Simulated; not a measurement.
# Timings for LaF3: PBE, HSE06 and more

The system is a crystal of composition LaF3. A run at the HSE06 level (8 atoms, 4×4×4 k mesh) took 19 s, on 8 threads of an Intel Xeon 6975P-C (Granite Rapids). Every run below took under five minutes.

Cell: 8 atoms, space group Pmmn, edges of 4.018, 5.071 and 5.136 Å, angles of 90°, 13.08 Å³ per atom. Single points with forces and stress, run with an electronic-structure code. Settings: no spin polarisation.

| Method | Basis | k mesh | Gap (eV) | Pressure (GPa) | Largest force (eV/Å) | Wall time | Hardware |
| --- | --- | --- | --- | --- | --- | --- | --- |
| PBEsol | PAW (an earlier set), 420 eV | 4×4×4 | 5.79 | 0.0 | 0.000 | 2.9 s | 3 threads, Intel Xeon at 2.3 GHz |
| r²SCAN | PAW (an earlier set), 500 eV | 6×4×6 | 6.64 | 2.9 | 0.203 | 5.1 s | 4 threads, Intel Xeon 6975P-C (Granite Rapids) |
| HSE06 | PAW (an earlier set), 420 eV | 4×4×4 | 9.21 | 3.1 | 0.032 | 19 s | 8 threads, Intel Xeon 6975P-C (Granite Rapids) |

No ratio to PBEsol is drawn for r²SCAN or HSE06, since the runs differ in hardware and settings. The gap is 3.42 eV wider with HSE06 than with PBEsol.

Starting cell: 8 atoms, space group Pmmn, edges of 4.199, 5.332 and 4.664 Å, angles of 90°, 13.05 Å³ per atom. Relaxations of cell and atoms, computed with an electronic-structure code. Further output: fields on a grid. Settings: a 6×4×6 k mesh; no spin polarisation.

| Method | Basis | Relaxed volume (Å³/atom) | Gap (eV) | Wall time | Hardware |
| --- | --- | --- | --- | --- | --- |
| PBE-D3(BJ) | PAW (an earlier set), 420 eV | 13.59 | 5.66 | 2.1 min | 4 threads, Intel Xeon Platinum 8375C (Ice Lake) |
| r²SCAN | PAW (an earlier set), 500 eV | 12.67 | 6.28 | 22 s | 4 threads, AMD EPYC 9R45 (Zen 5) |

No ratio is drawn from the two times, since the runs differ in hardware and settings.

The HSE06 run was launched with `dft run input.yaml --threads 8 --pin off --max-ram 22528MiB --backend cpu --events-out ev --progress --plain --runs-dir out`.

Times are wall-clock times, each measured once on a host shared with other jobs, which makes it rough. The program was a development build of December 2026, and later builds may differ in speed. Gaps are read on the k mesh, which can miss the band edges. The results hold for the settings shown, and need not be converged.
